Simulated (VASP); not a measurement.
Timings for PrSb: PBE, HSE06 and more

The system is a crystal of composition PrSb. A run at the HSE06 level (2 atoms, 4×4×4 k mesh) needed 70 min in VASP, with 1 MPI rank on an Intel Xeon.

Cell: 2 atoms, space group Fm-3m, edges of 4.498 Å, angles of 60°, 32.17 Å³ per atom. Single points, computed with VASP 6.6.1.

Method    Basis                 k mesh  Gap (eV)  Pressure (GPa)  Net moment (μB)  Wall time  Hardware                                                 Notes
PBE       PAW (Pr, Sb), 600 eV  7×7×7   none      1.4             2.02             74 s       1 MPI rank, Intel Xeon Platinum 8375C (Ice Lake)         spin-polarised; also populations
PBEsol    PAW (Pr, Sb), 600 eV  6×6×6   0.01      −3.8            –                20 s       1 MPI rank, Intel Xeon Platinum 8488C (Sapphire Rapids)  no spin polarisation
r²SCAN+U  PAW (Pr, Sb), 800 eV  7×7×7   none      4.8             2.30             8.1 min    1 MPI rank, Intel Xeon Platinum 8488C (Sapphire Rapids)  U = 4 eV on Pr; spin-polarised; also populations and fields on a grid
HSE06     PAW (Pr, Sb), 520 eV  4×4×4   none      1.2             2.02             70 min     1 MPI rank, Intel Xeon                                   spin-polarised; also populations and fields on a grid

No ratio to PBE is drawn for r²SCAN+U or HSE06, since the runs differ in hardware and settings. The times of r²SCAN+U and HSE06 include a first step with PBE, which took 2.5 min and 31 s.

Each step of the HSE06 run was launched with:
    mpirun -np 1 vasp_std > vasp.out

Times are wall-clock times, each measured once on a host shared with other jobs, which makes it rough. Gaps are read on the k mesh, which can miss the band edges. Some runs may not have reached the lowest state. The results hold for the settings shown, and need not be converged.
